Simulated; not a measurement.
# How long does CCSD(T) take for C9H17HfN?

C9H17HfN has 28 atoms, and is taken here as neutral and with spin multiplicity 1. A run at the CCSD(T)/def2-TZVPP level (604 basis functions) needed 82 s, on one NVIDIA H100 GPU and 11 threads of an AMD EPYC 7R13 (Zen 3). Every run below took under five minutes.

Neighbour distances include: Hf–N 2.04 Å, Hf–C 2.24 to 3.08 Å, C–N 1.44 Å, C–C 1.41 Å. Single points, computed with an electronic-structure code. Settings: core potential. Each run used one NVIDIA H100 GPU and 11 threads of an AMD EPYC 7R13 (Zen 3).

| Method | Basis | Energy (hartree) | Correlation energy (hartree) | HOMO–LUMO gap (eV) | Dipole (D) | Wall time | Notes |
| --- | --- | --- | --- | --- | --- | --- | --- |
| BLYP-D4 | def2-TZVPP (604 functions) | −455.97724 | – | 3.74 | – | 2.5 s |  |
| revPBE-D4 | def2-TZVPP (604 functions) | −456.16411 | – | 3.78 | – | 2.5 s |  |
| B97M-V | def2-TZVPP (604 functions) | −456.19459 | – | 4.16 | – | 3.8 s |  |
| r²SCAN-D4 | def2-TZVPP (604 functions) | −455.95854 | – | 4.11 | 1.52 | 3.3 s | also forces |
| BHLYP-D4 | def2-TZVPP (604 functions) | −455.83004 | – | 7.87 | – | 2.6 s |  |
| HSE06-D4 | def2-TZVPP (604 functions) | −455.65513 | – | 5.00 | – | 2.8 s |  |
| PBE0-D4 | def2-TZVPP (604 functions) | −455.68247 | – | 5.77 | – | 2.5 s |  |
| B2PLYP | def2-TZVPP (604 functions) | −455.69018 | – | – | – | 4.1 s | 10 frozen orbitals |
| MP2 | def2-QZVPP (1161 functions) | −455.09197 | −2.24649 | – | – | 7.5 s | 10 frozen orbitals |
| RPA@PBE | def2-TZVPP (604 functions) | −456.05861 | −3.34898 | – | – | 6.5 s | 10 frozen orbitals |
| CCSD(T) | def2-TZVPP (604 functions) | −455.07852 | −2.25203 | – | – | 82 s | 10 frozen orbitals |

No ratio to BLYP-D4/def2-TZVPP is drawn for the higher levels, because of different settings or a GPU on a shared host.

The CCSD(T)/def2-TZVPP run was launched with `dft run in.yaml --threads 11 --pin off --events-out ev --progress --plain --max-ram 110592MiB --backend cuda --devices 0, --max-vram 75GiB`.

Each time is the wall time of a single run on a host shared with other jobs, which makes it rough. The program was a development build of December 2026, and later builds may differ in speed. Unless noted, its times include a search for a lower state from other starts. The results hold for the settings shown, and need not be converged.
